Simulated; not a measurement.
# Timings for CH5B4: PBE, PBE0 and more

CH5B4 has 10 atoms, and is taken here with a charge of −1 and with spin multiplicity 3, which need not be its ground state. A run at the PBE0-D4/def2-TZVPD level (230 basis functions) finished in 9.5 s, on 4 threads of an Intel Xeon Platinum 8488C (Sapphire Rapids). Every run below took under a minute.

Neighbour distances: B–C 1.56 to 1.71 Å, B–B 1.67 to 1.82 Å, C–H 1.09 Å, B–H 1.20 Å. Single points, computed with an electronic-structure code. Settings: def2-TZVPD (230 functions); unrestricted; no search from other starts. Hardware for each run: 4 threads of an Intel Xeon Platinum 8488C (Sapphire Rapids).

| Method | Energy (hartree) | Wall time | Notes |
| --- | --- | --- | --- |
| PBE-D4 | −140.21703 | 15 s | started from an earlier run |
| r²SCAN-D4 | −140.33953 | 12 s | started from an earlier run |
| PBE0-D4 | −140.24109 | 9.5 s |  |

No ratio to PBE-D4 is drawn for r²SCAN-D4 or PBE0-D4, because of different settings or a start from an earlier run. The highest filled level lies above zero in at least one run, where the extra charge is then held only by the finite basis.

The PBE0-D4 run was launched with `dft run in.yaml --threads 4 --pin off --events-out ev --progress --plain --max-ram 3916MiB`.

Times are wall-clock times, each measured once on a host shared with other jobs, which makes it rough. The program was a development build of December 2026, and later builds may differ in speed. Results belong to these settings; their convergence is not shown here.
